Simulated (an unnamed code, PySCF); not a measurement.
# How long does PBE0 take for C7H5Cl?

C7H5Cl (SMILES C#CC1=CC(Cl)C=C1) has 13 atoms, and is taken here as neutral and with spin multiplicity 1. An NMR calculation at the PBE0/pcSseg-1 level (168 basis functions) needed 24 s in PySCF, on 1 thread of an Arm Neoverse V1.

Neighbour distances: C–Cl 1.80 Å, C–C 1.20 to 1.50 Å, C–H 1.05 to 1.09 Å. Single points, computed with the unnamed code. Each run used 2 threads of an Arm Neoverse V2.

| Method | Basis | Energy (hartree) | HOMO–LUMO gap (eV) | Notes |
| --- | --- | --- | --- | --- |
| r²SCAN-D4 | def2-SVP (141 functions) | −729.30841 | 3.20 | no search from other starts |
| HF | STO-3G (49 functions) | −719.18065 | – |  |

Neighbour distances: C–Cl 1.80 Å, C–C 1.20 to 1.50 Å, C–H 1.05 to 1.09 Å. NMR calculation with field gradients and a triplet excitation, computed with PySCF 2.14.0 (with in-house routines). Settings: pcSseg-1 (168 functions); density fitting. PBE0 took 24 s on 1 thread of an Arm Neoverse V1. Result: mean C shielding 69.7 ppm, mean H shielding 26.14 ppm, HOMO–LUMO gap 4.80 eV.

The r²SCAN-D4/def2-SVP run was launched with `dft run input.yaml --threads 2 --pin off --max-ram 5220MiB --events-out events.jsonl --progress --plain --runs-dir runs`.

Each time is the wall time of a single run on a shared host, where other jobs can slow it. The results hold for the settings shown, and need not be converged.
